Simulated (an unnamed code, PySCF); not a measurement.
# What CCSD(T) cost for C2H10BN

C2H10BN (SMILES [BH3-][NH+](C)C) has 14 atoms, and is taken here as neutral and with spin multiplicity 1. A run at the CCSD(T)/def2-TZVPP level (264 basis functions) finished in 2.6 min in the unnamed code, on 4 threads of an Arm Neoverse V1. Every run below took under five minutes.

Neighbour distances include: C–N 1.47 Å, B–N 1.62 Å, N–H 1.02 Å, C–H 1.09 Å. Single points, computed with the unnamed code.

| Method | Basis | Energy (hartree) | Correlation energy (hartree) | HOMO–LUMO gap (eV) | Dipole (D) | Wall time | Hardware | Notes |
| --- | --- | --- | --- | --- | --- | --- | --- | --- |
| LDA | def2-TZVPP (264 functions) | −160.34625 | – | 5.83 | – | 1.4 s | 4 threads, Arm Neoverse V1 |  |
| revPBE-D4 | def2-TZVPP (264 functions) | −161.86135 | – | 6.01 | – | 2.3 s | 4 threads, Arm Neoverse V1 |  |
| B97M-V | def2-TZVPP (264 functions) | −161.88751 | – | 6.54 | – | 9.5 s | 4 threads, Arm Neoverse V1 |  |
| r²SCAN-D4 | def2-TZVPP (264 functions) | −161.78342 | – | 6.93 | 5.15 | 5.5 s | 4 threads, Arm Neoverse V1 | also forces |
| HF | pcseg-1 (106 functions) | −160.63173 | – | 14.62 | 5.65 | 9.9 s | 1 thread, Arm Neoverse V1 | also forces |
| BHLYP-D4 | def2-TZVPP (264 functions) | −161.79481 | – | 10.12 | – | 2.9 s | 4 threads, Arm Neoverse V1 |  |
| HSE06-D4 | def2-TZVPP (264 functions) | −161.67662 | – | 7.37 | – | 3.0 s | 4 threads, Arm Neoverse V1 |  |
| PBE0-D4 | def2-TZVPP (264 functions) | −161.68796 | – | 8.15 | – | 2.8 s | 4 threads, Arm Neoverse V1 |  |
| PBE-QIDH | def2-TZVPP (264 functions) | −161.66325 | – | – | – | 5.5 s | 4 threads, Arm Neoverse V1 | 4 frozen orbitals |
| MP2 | def2-QZVPP (528 functions) | −161.50556 | −0.75884 | – | – | 32 s | 4 threads, Arm Neoverse V1 | 4 frozen orbitals |
| RPA@PBE | def2-TZVPP (264 functions) | −161.93124 | −1.23241 | – | – | 6.0 s | 4 threads, Arm Neoverse V1 | 4 frozen orbitals |
| CCSD(T) | def2-TZVPP (264 functions) | −161.53273 | −0.79424 | – | – | 2.6 min | 4 threads, Arm Neoverse V1 | 4 frozen orbitals |

On like hardware and at like settings, PBE-QIDH/def2-TZVPP took about 3.9 times as long as LDA/def2-TZVPP, RPA@PBE/def2-TZVPP about 4.3 times and CCSD(T)/def2-TZVPP about 110 times. No ratio to LDA/def2-TZVPP is drawn for r²SCAN-D4/def2-TZVPP or MP2/def2-QZVPP, since the runs differ in settings.

Another geometry was used too. Neighbour distances include: C–N 1.47 Å, B–N 1.63 Å, N–H 1.02 Å, C–H 1.10 Å. NMR calculations, run with PySCF 2.14.0 (with in-house routines). Settings: pcSseg-2 (284 functions); density fitting. Each one ran with 1 thread of an Arm Neoverse V2.

| Method | Mean C shielding (ppm) | Mean H shielding (ppm) | HOMO–LUMO gap (eV) |
| --- | --- | --- | --- |
| PBE | 131.5 | 28.73 | 5.60 |
| B3LYP | 132.2 | 29.02 | 7.21 |

The CCSD(T)/def2-TZVPP run was launched with `dft run in.yaml --threads 4 --pin off --events-out ev --progress --plain --max-ram 10444MiB`.

Each time is the wall time of a single run on a shared host, where other jobs can slow it. The times of the unnamed code are those of a development build of December 2026. Unless noted, its times include a search for a lower state from other starts. The results hold for the settings shown, and need not be converged.
